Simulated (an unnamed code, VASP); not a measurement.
# How long does r²SCAN take for Ge8Cl2?

The system is a slab of composition Ge8Cl2. A relaxation of the atoms at the r²SCAN level (10 atoms, 9×9×1 k mesh) needed 2.2 min in the unnamed code, on 2 threads of an Intel Xeon 6975P-C (Granite Rapids).

Starting cell: 10 atoms, edges of 4.012, 4.012 and 28.985 Å, angles of 90°, 90° and 120°. Relaxation of the atoms, computed with the unnamed code. Further output: fields on a grid. Settings: plane waves to 500 eV with PAW (an earlier set); a 9×9×1 k mesh; no spin polarisation. r²SCAN took 2.2 min on 2 threads of an Intel Xeon 6975P-C (Granite Rapids). Result: gap 0.56 eV.

Another structure of this composition, at the start: 10 atoms, edges of 4.016, 4.016 and 28.998 Å, angles of 90°, 90° and 120°. Relaxation of the atoms, computed with VASP 6.6.1. Settings: plane waves to 450 eV with PAW (Cl, Ge_d); a 9×9×1 k mesh; no spin polarisation; PBE. Result: gap 0.16 eV.

The r²SCAN run was launched with `dft run input.yaml --threads 2 --pin off --max-ram 5120MiB --backend cpu --events-out ev --progress --plain --runs-dir out`.

Times are wall-clock times, each measured once on a host shared with other jobs, which makes it rough. The times of the unnamed code are those of a development build of December 2026. Gaps lie between the cell's highest filled and lowest empty level on the k mesh. Results belong to these settings; their convergence is not shown here.
